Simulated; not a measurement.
# The cost of calculations on CH5N3

CH5N3 has 9 atoms, and is taken here with a charge of +1 and with spin multiplicity 2. A run at the MP2/def2-QZVPP level (374 basis functions) needed 57 s, on 4 threads of an Intel Xeon at 2.5 GHz (Skylake/Cascade Lake). Every run below took under five minutes.

Neighbour distances: C–N 1.32 to 1.37 Å, N–H 1.01 to 1.02 Å. Single points, computed with an electronic-structure code. Settings: unrestricted. Each run used 4 threads of an Intel Xeon at 2.5 GHz (Skylake/Cascade Lake).

| Method | Basis | Energy (hartree) | Correlation energy (hartree) | Wall time | Notes |
| --- | --- | --- | --- | --- | --- |
| LDA | def2-TZVPP | −203.44580 | – | 3.5 s |  |
| PBE-D4 | def2-TZVPP | −204.92040 | – | 4.8 s |  |
| r²SCAN-D4 | def2-TZVPP | −205.05100 | – | 7.2 s |  |
| B3LYP-D4 | def2-TZVPP | −205.16885 | – | 6.5 s |  |
| PBE0-D4 | def2-SVP (81 functions) | −204.69685 | – | 2.8 s |  |
| ωB97M-V | def2-TZVPP | −205.07803 | – | 15 s |  |
| B2PLYP | def2-TZVPP | −204.99337 | – | 12 s | 4 frozen orbitals |
| MP2 | def2-QZVPP (374 functions) | −204.74893 | −0.77573 | 57 s | 4 frozen orbitals |
| CCSD(T) | def2-TZVPP | −204.74967 | −0.78540 | 3.4 min | 4 frozen orbitals |

No ratio to PBE-D4/def2-TZVPP is drawn for the higher levels, because of different settings or searches for a lower state.

The MP2/def2-QZVPP run was launched with `dft run input.yaml --threads 4 --pin off --max-ram 10240MiB --backend cpu --events-out ev --progress --plain --runs-dir out`.

Times are wall-clock times, each measured once on a host shared with other jobs, which makes it rough. The program was a development build of December 2026, and later builds may differ in speed. Unless noted, its times include a search for a lower state from other starts. Results belong to these settings; their convergence is not shown here.
